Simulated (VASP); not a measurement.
# Mg3CoO4 at 2 levels of theory: results, times and hardware

The system is a crystal of composition Mg3CoO4. A run at the r²SCAN level (8 atoms, 1×1×1 k mesh) finished in 78 s in VASP, with 1 MPI rank on an Intel Xeon Platinum 8488C (Sapphire Rapids). Every run below took under five minutes.

Cell: 8 atoms, space group Pm-3m, edges of 4.050 Å, angles of 90°, 8.30 Å³ per atom. Single points with populations, computed with VASP 6.6.1. Settings: a 1×1×1 k mesh; spin-polarised.

| Method | Basis | Pressure (GPa) | Net moment (μB) | Wall time | Hardware | Notes |
| --- | --- | --- | --- | --- | --- | --- |
| PBE+U | PAW (Co, Mg, O), 520 eV | 43.4 | 2.78 | 23 s | 1 MPI rank, AMD EPYC 7R13 (Zen 3) | U = 3.3 eV on Co; also fields on a grid |
| r²SCAN | PAW (Co, Mg, O), 660 eV | 37.6 | 2.84 | 78 s | 1 MPI rank, Intel Xeon Platinum 8488C (Sapphire Rapids) |  |

No ratio is drawn from the two times, since the runs differ in hardware and settings. The time of r²SCAN includes a first step with PBE, which took 33 s.

Each step of the r²SCAN run was launched with `mpirun -np 1 vasp_gam > vasp.out`.

Each time is the wall time of a single run on a shared host, where other jobs can slow it. The 1×1×1 mesh is coarse, and a denser one would cost more. Results belong to these settings; their convergence is not shown here.
